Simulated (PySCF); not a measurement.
# C5H10GeSe: results and run times by method

C5H10GeSe (SMILES [GeH3][CH]1CCC=C[Se]1) has 17 atoms, and is taken here as neutral and with spin multiplicity 1. A run at the PBE0/def2-SVP level (184 basis functions) took 13 s in PySCF, on 1 thread of an AMD EPYC 7B13 (Zen 3). Every run below took under five minutes.

Neighbour distances include: C–Se 1.88 to 1.95 Å, Ge–C 1.96 Å, C–C 1.33 to 1.53 Å, Ge–H 1.49 to 1.50 Å. NMR calculation, computed with PySCF 2.14.0 (with in-house routines). Settings: pcSseg-1 (217 functions); density fitting; continuum solvent, acetonitrile. LC-ωPBE took 66 s on 1 thread of an AMD EPYC 7B13 (Zen 3). Result: mean C shielding 122.6 ppm, mean H shielding 28.24 ppm, HOMO–LUMO gap 10.75 eV.

Another geometry was used too. Neighbour distances include: C–Se 1.89 to 1.97 Å, Ge–C 1.98 Å, C–C 1.33 to 1.53 Å, Ge–H 1.49 to 1.50 Å. Single point, computed with PySCF 2.14.0 (with in-house routines). Settings: def2-SVP (184 functions); density fitting. PBE0 took 13 s on 1 thread of an AMD EPYC 7B13 (Zen 3). Result: energy −4673.59662 hartree, HOMO–LUMO gap 6.06 eV, dipole 1.64 D.

Times are wall-clock times, each measured once on a host shared with other jobs, which makes it rough. Results belong to these settings; their convergence is not shown here.
